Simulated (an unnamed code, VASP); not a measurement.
# NiH2O2: results and run times by method

The system is a crystal of composition NiH2O2. A run at the B3LYP level (5 atoms, 4×4×4 k mesh) took 14 s in the unnamed code, on 4 threads of an Arm Neoverse V2, building on an earlier run.

Cell: 5 atoms, space group P-3m1, edges of 3.162, 3.162 and 4.504 Å, angles of 90°, 90° and 120°, 7.80 Å³ per atom. Single points with forces, stress, populations and fields on a grid, computed with the unnamed code. Settings: plane waves to 420 eV with PAW; a 4×4×4 k mesh; spin-polarised. Each one ran with 4 threads of an Arm Neoverse V2.
- PBE: 1.2 s; gap 1.27 eV, pressure 0.5 GPa, largest force 0.402 eV/Å, net moment 2.00 μB
- B3LYP (started from an earlier run; also DOS): 14 s; gap 4.86 eV, pressure 0.0 GPa, largest force 0.594 eV/Å, net moment 2.00 μB
- PBE0-D4 (started from an earlier run; also DOS): 14 s; gap 5.36 eV, pressure −6.1 GPa, largest force 0.580 eV/Å, net moment 2.00 μB

No ratio to PBE is drawn for B3LYP or PBE0-D4, since the runs differ in settings. From PBE to B3LYP the gap goes from 1.27 to 4.86 eV.

Another cell: 5 atoms, space group P-3m1, edges of 3.153, 3.153 and 4.449 Å, angles of 90°, 90° and 120°, 7.66 Å³ per atom. Single point with forces, stress and populations, computed with VASP 6.6.1. Settings: plane waves to 660 eV with PAW (H, Ni, O); a 12×12×6 k mesh; spin-polarised; r²SCAN+U (U = 3 eV on Ni). Result: gap 3.64 eV, pressure −2.4 GPa, largest force 0.370 eV/Å, net moment 2.00 μB.

The B3LYP run was launched with `dft run input.yaml --threads 4 --pin off --max-ram 8192MiB --backend cpu --events-out ev --progress --plain --runs-dir out`.

Each time is the wall time of a single run on a shared host, where other jobs can slow it. The unnamed code was a development build of December 2026, and later builds may differ in speed. With spin, its times can include a search for a lower state. Gaps are read on the k mesh, which can miss the band edges. Results belong to these settings; their convergence is not shown here.
